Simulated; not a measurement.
# Timings for Si23CO48: PBE, HSE06 and more

The system is a supercell of composition Si23CO48. A run at the HSE06 level (72 atoms, 1×1×1 shifted k mesh) took 11 s, on one NVIDIA GB200 GPU and 8 threads of an Arm Neoverse V2. Every run below took under a minute.

Cell: 72 atoms, edges of 9.902, 9.902 and 10.886 Å, angles of 90°, 90° and 120°, 12.84 Å³ per atom. Single points with forces, populations and analysis of states, run with an electronic-structure code. Settings: a 1×1×1 shifted k mesh; no spin polarisation; symmetry off.
- PBE (plane waves to 420 eV with PAW): 2.7 s on one NVIDIA H100 GPU and 4 threads of an AMD EPYC 7R13 (Zen 3); gap 6.49 eV, largest force 0.192 eV/Å
- r²SCAN (plane waves to 500 eV with PAW): 5.9 s on one NVIDIA H100 GPU and 4 threads of an AMD EPYC 7R13 (Zen 3); gap 7.15 eV, largest force 0.186 eV/Å
- HSE06 (plane waves to 420 eV with PAW): 11 s on one NVIDIA GB200 GPU and 8 threads of an Arm Neoverse V2; gap 8.38 eV, largest force 0.292 eV/Å

No ratio to PBE is drawn for r²SCAN or HSE06, since the runs differ in hardware or settings. The gap is 1.89 eV wider with HSE06 than with PBE.

The HSE06 run was launched with `dft run in.yaml --threads 8 --pin off --max-ram 118750MiB --runs-dir r --events-out ev --progress --plain --backend cuda --devices 0, --max-vram 170GiB`.

Times are wall-clock times, each measured once on a shared host, where other jobs can slow it. Other jobs may have used the GPU too. The program was a development build of December 2026, and later builds may differ in speed. Gaps lie between the cell's highest filled and lowest empty level on the k mesh. The 1×1×1 mesh is coarse, and a denser one would cost more. The results hold for the settings shown, and need not be converged.
